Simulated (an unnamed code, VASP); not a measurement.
# What PBE and HSE06 cost for In4SbAs3

The system is a crystal of composition In4SbAs3. A run at the HSE06 level (8 atoms, 4×4×2 k mesh) finished in 5.5 min in the unnamed code, on 4 threads of an Arm Neoverse V2.

Cell: 8 atoms, space group Cm, edges of 7.620, 7.620 and 7.622 Å, angles of 99.6°, 99.6° and 33.6°, 30.12 Å³ per atom. Single points with forces, stress and bands on a path, computed with the unnamed code. Settings: no spin polarisation. Each one ran with 4 threads of an Arm Neoverse V2.
- PBE (plane waves to 420 eV with PAW; 6×6×4 mesh): 35 s; no gap, pressure 1.8 GPa, largest force 0.023 eV/Å
- r²SCAN (plane waves to 500 eV with PAW; 6×6×4 mesh): 48 s; no gap, pressure 0.0 GPa, largest force 0.001 eV/Å
- HSE06 (plane waves to 420 eV with PAW; 4×4×2 mesh): 5.5 min; gap 0.05 eV, pressure −0.1 GPa, largest force 0.048 eV/Å

No ratio to PBE is drawn for r²SCAN or HSE06, since the runs differ in settings.

Starting cell: 8 atoms, space group Cm, edges of 4.411, 7.641 and 7.641 Å, angles of 99.6°, 90° and 106.8°, 30.35 Å³ per atom. Relaxations of cell and atoms, run with VASP 6.6.1. Settings: a 6×6×4 k mesh; no spin polarisation.
- PBEsol (plane waves to 500 eV with PAW (As, In_d, Sb)): relaxed volume 29.77 Å³/atom, gap 0.07 eV
- r²SCAN (plane waves to 550 eV with PAW (As, In_d, Sb)): relaxed volume 30.13 Å³/atom, gap 0.07 eV

The HSE06 run was launched with `dft run input.yaml --threads 4 --pin off --max-ram 6451MiB --backend cpu --events-out ev --progress --plain --runs-dir out`.

Each time is the wall time of a single run on a host shared with other jobs, which makes it rough. The unnamed code was a development build of December 2026, and later builds may differ in speed. Gaps are read on the k mesh, which can miss the band edges. The results hold for the settings shown, and need not be converged.
